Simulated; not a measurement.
What HF and r²SCAN cost for CH6BeSn

CH6BeSn has 9 atoms, and is taken here as neutral and with spin multiplicity 1. A run at the r²SCAN-D4/def2-SVP level (79 basis functions) finished in 2.5 s, on 1 thread of an Arm Neoverse V2. Every run below took under ten seconds.

Neighbour distances include: Be–Sn 2.65 Å, Be–C 1.76 Å, Sn–H 1.81 Å, C–H 1.09 Å. Single points, computed with an electronic-structure code. Each run used 1 thread of an Arm Neoverse V2.

Method     Basis                    Energy (hartree)  Wall time  Notes
r²SCAN-D4  def2-SVP (79 functions)  −270.72515        2.5 s      no search from other starts; core potential
HF         STO-3G (43 functions)    −6018.57071       0.48 s

No ratio is drawn from the two times, since the runs differ in settings.

The r²SCAN-D4/def2-SVP run was launched with:
    dft run input.yaml --threads 1 --pin off --max-ram 2610MiB --events-out events.jsonl --progress --plain --runs-dir runs

Each time is the wall time of a single run on a host shared with other jobs, which makes it rough. The times of the program are those of a development build of December 2026. Unless noted, its times include a search for a lower state from other starts. The results hold for the settings shown, and need not be converged.
